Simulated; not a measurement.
# Timings for CaAl2Ge2: PBE and r²SCAN

The system is a crystal of composition CaAl2Ge2. A run at the r²SCAN level (5 atoms, 8×8×4 k mesh) finished in 14 s, on 1 thread of an Intel Xeon 6975P-C (Granite Rapids).

Starting cell: 5 atoms, space group P4mm, edges of 4.134, 4.134 and 7.205 Å, angles of 90°, 24.63 Å³ per atom. Relaxation of cell and atoms, computed with an electronic-structure code. Settings: plane waves to 420 eV with PAW; an 8×8×4 k mesh; no spin polarisation. PBE took 26 s on 1 thread of an Intel Xeon 6975P-C (Granite Rapids). Result: relaxed volume 24.68 Å³/atom, no gap.

Another cell: 5 atoms, space group P4mm, edges of 4.138, 4.138 and 7.209 Å, angles of 90°, 24.68 Å³ per atom. Single point with forces and stress, run with an electronic-structure code. Settings: plane waves to 500 eV with PAW; an 8×8×4 k mesh; no spin polarisation. r²SCAN took 14 s on 1 thread of an Intel Xeon 6975P-C (Granite Rapids). Result: no gap, pressure −1.4 GPa, largest force 0.359 eV/Å.

The r²SCAN run was launched with `dft run input.yaml --threads 1 --pin off --max-ram 2560MiB --backend cpu --events-out ev --progress --plain --runs-dir out`.

Each time is the wall time of a single run on a host shared with other jobs, which makes it rough. The program was a development build of December 2026, and later builds may differ in speed. The results hold for the settings shown, and need not be converged.
